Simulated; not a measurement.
# The cost of calculations on ZnGa31P32

The system is a supercell of composition ZnGa31P32. A run at the HSE06 level (64 atoms, 1×1×1 shifted k mesh) needed 83 s, on one NVIDIA GB300 GPU and 8 threads of an Arm Neoverse V2. Every run below took under five minutes.

Cell: 64 atoms, edges of 10.877 Å, angles of 90°, 20.11 Å³ per atom. Single point with forces, populations and analysis of states, run with an electronic-structure code. Settings: plane waves to 420 eV with PAW; a 1×1×1 shifted k mesh; spin-polarised; symmetry off. HSE06 took 83 s on one NVIDIA GB300 GPU and 8 threads of an Arm Neoverse V2. Result: largest force 0.289 eV/Å.

At one k point in this cell, the results of HSE06 may be off.

Starting cell: 64 atoms, edges of 10.877 Å, angles of 90°, 20.11 Å³ per atom. Its atoms' positions may differ from those above. Relaxation of the atoms, run with an electronic-structure code. Further output: populations. Settings: plane waves to 420 eV with PAW; a 1×1×1 shifted k mesh; spin-polarised; symmetry off. PBEsol took 12 s on one NVIDIA GB300 GPU and 8 threads of an Arm Neoverse V2. Result: gap 0.02 eV, net moment 0.82 μB.

The HSE06 run was launched with `dft run in.yaml --threads 8 --pin off --max-ram 118750MiB --runs-dir r --events-out ev --progress --plain --backend cuda --devices 0,`.

Times are wall-clock times, each measured once on a host shared with other jobs, which makes it rough. Other jobs may have used the GPU too. The program was a development build of December 2026, and later builds may differ in speed. With spin, its times can include a search for a lower state. Gaps lie between the cell's highest filled and lowest empty level on the k mesh. Results belong to these settings; their convergence is not shown here.
